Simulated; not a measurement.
# How long does PBE0 take for C3H9InO?

C3H9InO has 14 atoms, and is taken here as neutral and with spin multiplicity 3, which need not be its ground state. A run at the PBE0-D4/def2-TZVP level (228 basis functions) needed 13 s, on 2 threads of an AMD EPYC 7R13 (Zen 3).

Neighbour distances include: In–O 2.36 Å, C–O 1.23 Å, C–C 1.50 Å, In–H 1.73 to 1.75 Å. Single points, run with an electronic-structure code. Settings: def2-TZVP (228 functions); unrestricted; no search from other starts; core potential. Each one ran with 2 threads of an AMD EPYC 7R13 (Zen 3).
- PBE-D4 (started from an earlier run): 7.0 s; energy −384.75379 hartree
- r²SCAN-D4 (started from an earlier run): 14 s; energy −384.95854 hartree
- PBE0-D4: 13 s; energy −384.76720 hartree

No ratio to PBE-D4 is drawn for r²SCAN-D4 or PBE0-D4, because of different settings or a start from an earlier run.

The PBE0-D4 run was launched with `dft run in.yaml --threads 2 --pin off --events-out ev --progress --plain --max-ram 22528MiB --backend cpu`.

Times are wall-clock times, each measured once on a host shared with other jobs, which makes it rough. The program was a development build of December 2026, and later builds may differ in speed. The results hold for the settings shown, and need not be converged.
